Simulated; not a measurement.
# The cost of calculations on C4H5FSSi

C4H5FSSi (SMILES F[SiH2]c1cccs1) has 12 atoms, and is taken here as neutral and with spin multiplicity 1. A run at the CCSD(T)/def2-SVP level (131 basis functions) finished in 16 s, on 4 threads of an Arm Neoverse V1.

Neighbour distances include: Si–F 1.63 Å, C–S 1.71 to 1.73 Å, Si–C 1.85 Å, C–C 1.37 to 1.42 Å. Single points, run with an electronic-structure code. Each run used 4 threads of an Arm Neoverse V1.
- MP2 (def2-TZVPP, 309 functions; 15 frozen orbitals): 8.1 s; energy −941.64276 hartree, correlation energy −1.17760 hartree
- CCSD(T) (def2-SVP, 131 functions; 15 frozen orbitals): 16 s; energy −940.93423 hartree, correlation energy −1.01655 hartree

No ratio is drawn from the two times, since the runs differ in settings.

Another geometry was used too. Neighbour distances include: Si–F 1.61 Å, C–S 1.72 to 1.74 Å, Si–C 1.87 Å, C–C 1.36 to 1.41 Å. Single point, computed with an electronic-structure code. Settings: def2-SVP (131 functions); no search from other starts. r²SCAN-D4 took 1.8 s on 4 threads of an Arm Neoverse V1. Result: energy −942.41745 hartree.

The CCSD(T)/def2-SVP run was launched with `dft run input.yaml --threads 4 --pin off --max-ram 7830MiB --events-out events.jsonl --progress --plain --runs-dir runs`.

Each time is the wall time of a single run on a host shared with other jobs, which makes it rough. The program was a development build of December 2026, and later builds may differ in speed. Unless noted, its times include a search for a lower state from other starts. Results belong to these settings; their convergence is not shown here.
